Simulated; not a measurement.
C5H8S: results and run times by method

C5H8S (SMILES C#CC(C)(C)S) has 14 atoms, and is taken here as neutral and with spin multiplicity 3, which need not be its ground state. A run at the PBE0/def2-SVPD level (191 basis functions) needed 44 s, on 2 threads of an AMD EPYC (Zen 3). Every run below took under a minute.

Neighbour distances: C–S 1.87 Å, C–C 1.21 to 1.54 Å, S–H 1.35 Å, C–H 1.07 to 1.10 Å. Single point, run with an electronic-structure code. Settings: def2-SVPD (191 functions); unrestricted. PBE0 took 44 s on 2 threads of an AMD EPYC (Zen 3). Result: energy −592.66229 hartree.

Another geometry was used too. Neighbour distances: C–S 1.87 Å, C–C 1.20 to 1.53 Å, S–H 1.33 Å, C–H 1.05 to 1.09 Å. Single point, run with an electronic-structure code. Settings: def2-SVP (128 functions); unrestricted; no search from other starts. r²SCAN-D4 took 15 s on 2 threads of an AMD EPYC (Zen 3). Result: energy −592.87430 hartree.

The PBE0/def2-SVPD run was launched with:
    dft run input.yaml --threads 2 --pin off --max-ram 5220MiB --events-out events.jsonl --progress --plain --runs-dir runs

Times are wall-clock times, each measured once on a shared host, where other jobs can slow it. The times of the program are those of a development build of December 2026. Unless noted, its times include a search for a lower state from other starts. Results belong to these settings; their convergence is not shown here.
